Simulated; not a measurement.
# La8Al8O25 at 2 levels of theory: results, times and hardware

The system is a supercell of composition La8Al8O25 with a charge of −2 per cell. A run at the r²SCANh level (41 atoms, 1×1×1 k mesh) finished in 24 s, on 8 threads of an Arm Neoverse V2.

Cell: 41 atoms, edges of 5.395, 10.789 and 10.789 Å, angles of 60.2°, 10.88 Å³ per atom. Single point with forces, computed with an electronic-structure code. Settings: plane waves to 500 eV with PAW (an earlier set); a 1×1×1 k mesh; no spin polarisation. r²SCANh took 24 s on 8 threads of an Arm Neoverse V2. Result: gap 4.15 eV, largest force 0.229 eV/Å.

Starting cell: 41 atoms, edges of 5.395, 10.789 and 10.789 Å, angles of 60.2°, 10.88 Å³ per atom. Its atoms' positions may differ from those above. Relaxation of the atoms, run with an electronic-structure code. Settings: plane waves to 420 eV with PAW (an earlier set); a 1×1×1 k mesh; no spin polarisation. PBE took 16 s on 8 threads of an Arm Neoverse V2. Result: gap 3.16 eV.

The r²SCANh run was launched with `dft run input.yaml --threads 8 --pin off --max-ram 18841MiB --backend cpu --events-out ev --progress --plain --runs-dir out`.

Each time is the wall time of a single run on a shared host, where other jobs can slow it. The times of the program are those of a development build of December 2026. Gaps lie between the cell's highest filled and lowest empty level on the k mesh. The 1×1×1 mesh is coarse, and a denser one would cost more. The results hold for the settings shown, and need not be converged.
